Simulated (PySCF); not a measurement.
# C7H8Se: results and run times by method

C7H8Se (SMILES C#CC(C#CC)[Se]C) has 16 atoms, and is taken here as neutral and with spin multiplicity 1. An NMR calculation at the PBE0/pcSseg-1 level (200 basis functions) finished in 41 s in PySCF, on 1 thread of an Arm Neoverse V1.

Neighbour distances: C–Se 1.95 to 2.04 Å, C–C 1.20 to 1.44 Å, C–H 1.05 to 1.10 Å. NMR calculations, computed with PySCF 2.14.0 (with in-house routines). Settings: pcSseg-1 (200 functions); density fitting. Each run used 1 thread of an Arm Neoverse V1.
- revPBE (also field gradients and a triplet excitation): 46 s; mean C shielding 128.8 ppm, mean H shielding 29.32 ppm, HOMO–LUMO gap 3.52 eV
- PBE0 (also field gradients and fields on a grid): 41 s; mean C shielding 132.1 ppm, mean H shielding 29.33 ppm, HOMO–LUMO gap 5.58 eV
- WP04: 33 s; mean C shielding 122.4 ppm, mean H shielding 29.66 ppm, HOMO–LUMO gap 4.57 eV

No ratio to revPBE is drawn for PBE0 or WP04, since the runs differ in settings.

Times are wall-clock times, each measured once on a shared host, where other jobs can slow it. The results hold for the settings shown, and need not be converged.
